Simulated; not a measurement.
# What PBE and CCSD(T) cost for MgAlH3

MgAlH3 has 5 atoms, and is taken here as neutral and with spin multiplicity 1. A run at the CCSD(T)/def2-TZVPP level (116 basis functions) took 2.9 s, on 2 threads of an Arm Neoverse V2. Every run below took under ten seconds.

Neighbour distances: Mg–Al 2.58 Å, Al–H 1.60 to 1.82 Å, Mg–H 1.70 to 1.96 Å. Single points, computed with an electronic-structure code. Settings: def2-TZVPP (116 functions). Each run used 2 threads of an Arm Neoverse V2.

| Method | Energy (hartree) | Correlation energy (hartree) | HOMO–LUMO gap (eV) | Wall time | Notes |
| --- | --- | --- | --- | --- | --- |
| PBE-D4 | −443.97747 | – | – | 0.95 s |  |
| r²SCAN-D4 | −444.18551 | – | – | 2.1 s |  |
| B3LYP-D4 | −444.30037 | – | – | 1.3 s |  |
| PBE0-D4 | −444.02110 | – | 3.35 | 1.1 s |  |
| ωB97M-V | −444.20168 | – | – | 4.6 s |  |
| CCSD(T) | −443.54393 | −0.33418 | – | 2.9 s | 6 frozen orbitals |

At the same numerical settings on the same kind of machine, ωB97M-V took about 2.2 times as long as r²SCAN-D4, and CCSD(T) about 1.4 times.

The CCSD(T) run was launched with `dft run in.yaml --threads 2 --pin off --events-out ev --progress --plain --max-ram 4352MiB`.

Times are wall-clock times, each measured once on a host shared with other jobs, which makes it rough. The program was a development build of December 2026, and later builds may differ in speed. Unless noted, its times include a search for a lower state from other starts. Results belong to these settings; their convergence is not shown here.
